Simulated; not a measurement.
# The cost of calculations on CH6AlFMgSi

CH6AlFMgSi has 11 atoms, and is taken here as neutral and with spin multiplicity 1. A run at the CCSD(T)/def2-SVP level (112 basis functions) needed 12 s, on 2 threads of an Arm Neoverse V2. Every run below took under a minute.

Neighbour distances include: Mg–Al 2.90 Å, Al–F 1.84 Å, Mg–F 1.94 Å, Si–C 1.72 Å. Single points, run with an electronic-structure code. Hardware for each run: 2 threads of an Arm Neoverse V2.

| Method | Basis | Energy (hartree) | Correlation energy (hartree) | Wall time | Notes |
| --- | --- | --- | --- | --- | --- |
| MP2 | def2-TZVPP (262 functions) | −872.22921 | −0.84093 | 6.6 s | 13 frozen orbitals |
| CCSD(T) | def2-SVP (112 functions) | −871.57167 | −0.60754 | 12 s | 13 frozen orbitals |

No ratio is drawn from the two times, since the runs differ in settings.

Another geometry was used too. Neighbour distances include: Mg–Al 2.73 Å, Al–F 1.78 Å, Mg–F 1.92 Å, Si–C 1.78 Å. Single point, run with an electronic-structure code. Settings: def2-SVP (112 functions); no search from other starts. r²SCAN-D4 took 2.4 s on 2 threads of an Arm Neoverse V2. Result: energy −873.10363 hartree.

The CCSD(T)/def2-SVP run was launched with `dft run input.yaml --threads 2 --pin off --max-ram 4350MiB --events-out events.jsonl --progress --plain --runs-dir runs`.

Times are wall-clock times, each measured once on a host shared with other jobs, which makes it rough. The program was a development build of December 2026, and later builds may differ in speed. Unless noted, its times include a search for a lower state from other starts. The results hold for the settings shown, and need not be converged.
